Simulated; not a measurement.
# Be9H26O9 at 2 levels of theory: results, times and hardware

Be9H26O9 has 44 atoms, and is taken here with a charge of −1 and with spin multiplicity 2. A run at the PBE0-D4/def2-TZVP level (606 basis functions) finished in 6.5 s, on one NVIDIA H100 GPU and 2 threads of an AMD EPYC 7R13 (Zen 3). Every run below took under ten seconds.

Neighbour distances include: Be–O 1.57 to 1.93 Å, Be–Be 2.33 to 2.34 Å, O–H 0.96 to 0.98 Å, Be–H 1.35 to 1.58 Å. No bond of normal length joins its 5 pieces, which come within 1.97 Å. Single points, computed with an electronic-structure code. Settings: def2-TZVP (606 functions); unrestricted; no search from other starts; density fitting. Hardware for each run: one NVIDIA H100 GPU and 2 threads of an AMD EPYC 7R13 (Zen 3).
- PBE-D4 (started from an earlier run): 8.5 s; energy −825.39589 hartree
- PBE0-D4: 6.5 s; energy −825.47060 hartree

No ratio is drawn from the two times, since the runs differ in settings. The highest filled level lies above zero in at least one run, where the extra charge is then held only by the finite basis.

The PBE0-D4 run was launched with `dft run in.yaml --threads 2 --pin off --events-out ev --progress --plain --max-ram 22528MiB --backend cuda --devices 0, --max-vram 18GiB`.

Times are wall-clock times, each measured once on a shared host, where other jobs can slow it. Other jobs may have used the GPU too. The times of the program are those of a development build of December 2026. The results hold for the settings shown, and need not be converged.
